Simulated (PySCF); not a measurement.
# Timings for C7H9O2: mPW1PW91 and PBE0

C7H9O2 (SMILES C=C1CCCC1C(=O)[O-]) has 18 atoms, and is taken here with a charge of −1 and with spin multiplicity 1. An NMR calculation at the PBE0/pcSseg-1 level (198 basis functions) finished in 34 s in PySCF, on 1 thread of an Arm Neoverse V1. Every run below took under a minute.

Neighbour distances: C–O 1.23 Å, C–C 1.33 to 1.64 Å, C–H 1.08 to 1.10 Å. NMR calculations, computed with PySCF 2.14.0 (with in-house routines). Settings: density fitting. Each run used 1 thread of an Arm Neoverse V1.
- PBE0 (pcSseg-1, 198 functions; also field gradients): 34 s; mean C shielding 100.7 ppm, mean H shielding 29.04 ppm, HOMO–LUMO gap 5.51 eV
- mPW1PW91 (MINI, 54 functions): 5.8 s; mean C shielding 161.4 ppm, mean H shielding 28.35 ppm, HOMO–LUMO gap 4.46 eV

No cost ratio is given, since the runs differ in settings.

Times are wall-clock times, each measured once on a shared host, where other jobs can slow it. The results hold for the settings shown, and need not be converged.
